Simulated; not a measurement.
# CH3AlFO2 at 2 levels of theory: results, times and hardware

CH3AlFO2 (SMILES [OH][AlH][O][CH+]F) has 8 atoms, and is taken here with a charge of +1 and with spin multiplicity 1. A run at the r²SCAN-D4/def2-SVP level (89 basis functions) took 1.7 s, on 2 threads of an Arm Neoverse V1. Every run below took under ten seconds.

Neighbour distances include: Al–O 1.62 to 1.84 Å, C–F 1.29 Å, C–O 1.21 Å, Al–H 1.49 Å. Single points, run with an electronic-structure code. Hardware for each run: 2 threads of an Arm Neoverse V1.

| Method | Basis | Energy (hartree) | Wall time | Notes |
| --- | --- | --- | --- | --- |
| r²SCAN-D4 | def2-SVP (89 functions) | −531.96795 | 1.7 s | no search from other starts |
| HF | STO-3G (32 functions) | −523.77028 | 0.14 s |  |

No cost ratio is given, since the runs differ in settings.

The r²SCAN-D4/def2-SVP run was launched with `dft run input.yaml --threads 2 --pin off --max-ram 4350MiB --events-out events.jsonl --progress --plain --runs-dir runs`.

Each time is the wall time of a single run on a shared host, where other jobs can slow it. The program was a development build of December 2026, and later builds may differ in speed. Unless noted, its times include a search for a lower state from other starts. Results belong to these settings; their convergence is not shown here.
